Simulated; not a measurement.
# C4H5BS2: results and run times by method

C4H5BS2 (SMILES Bc1cscc1S) has 12 atoms, and is taken here as neutral and with spin multiplicity 1. A run at the CCSD(T)/def2-SVP level (131 basis functions) finished in 25 s, on 2 threads of an Intel Xeon Platinum 8259CL (Cascade Lake). Every run below took under a minute.

Neighbour distances include: C–S 1.71 to 1.77 Å, C–C 1.37 to 1.46 Å, B–C 1.53 Å, S–H 1.35 Å. Single points, run with an electronic-structure code. Each run used 2 threads of an Intel Xeon Platinum 8259CL (Cascade Lake).

| Method | Basis | Energy (hartree) | Correlation energy (hartree) | Wall time | Notes |
| --- | --- | --- | --- | --- | --- |
| MP2 | def2-TZVPP (309 functions) | −975.26505 | −1.08299 | 17 s | 15 frozen orbitals |
| CCSD(T) | def2-SVP (131 functions) | −974.66777 | −0.96253 | 25 s | 15 frozen orbitals |

No ratio is drawn from the two times, since the runs differ in settings.

Another geometry was used too. Neighbour distances include: C–S 1.70 to 1.76 Å, C–C 1.36 to 1.44 Å, B–C 1.53 Å, S–H 1.33 Å. Single point, computed with an electronic-structure code. Settings: def2-SVP (131 functions); no search from other starts. r²SCAN-D4 took 3.3 s on 2 threads of an Intel Xeon Platinum 8259CL (Cascade Lake). Result: energy −976.09630 hartree, HOMO–LUMO gap 2.77 eV.

The CCSD(T)/def2-SVP run was launched with `dft run input.yaml --threads 2 --pin off --max-ram 5220MiB --events-out events.jsonl --progress --plain --runs-dir runs`.

Each time is the wall time of a single run on a host shared with other jobs, which makes it rough. The times of the program are those of a development build of December 2026. Unless noted, its times include a search for a lower state from other starts. The results hold for the settings shown, and need not be converged.
